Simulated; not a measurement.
AlBSiNH3: results and run times by method

AlBSiNH3 has 7 atoms, and is taken here as neutral and with spin multiplicity 1. A run at the r²SCAN-D4/def2-SVP level (79 basis functions) took 0.73 s, on 2 threads of an Intel Xeon 6975P-C (Granite Rapids). Every run below took under ten seconds.

Neighbour distances include: Si–N 1.62 Å, Al–B 2.07 Å, B–N 1.37 Å, Al–H 1.58 to 1.60 Å. Single points, computed with an electronic-structure code. Hardware for each run: 2 threads of an Intel Xeon 6975P-C (Granite Rapids).

Method     Basis                    Energy (hartree)  HOMO–LUMO gap (eV)  Wall time  Notes
r²SCAN-D4  def2-SVP (79 functions)  −612.94400        1.84                0.73 s     no search from other starts
HF         STO-3G (31 functions)    −604.40663        –                   0.12 s

No ratio is drawn from the two times, since the runs differ in settings.

The r²SCAN-D4/def2-SVP run was launched with:
    dft run input.yaml --threads 2 --pin off --max-ram 4350MiB --events-out events.jsonl --progress --plain --runs-dir runs

Each time is the wall time of a single run on a host shared with other jobs, which makes it rough. The program was a development build of December 2026, and later builds may differ in speed. Unless noted, its times include a search for a lower state from other starts. Results belong to these settings; their convergence is not shown here.
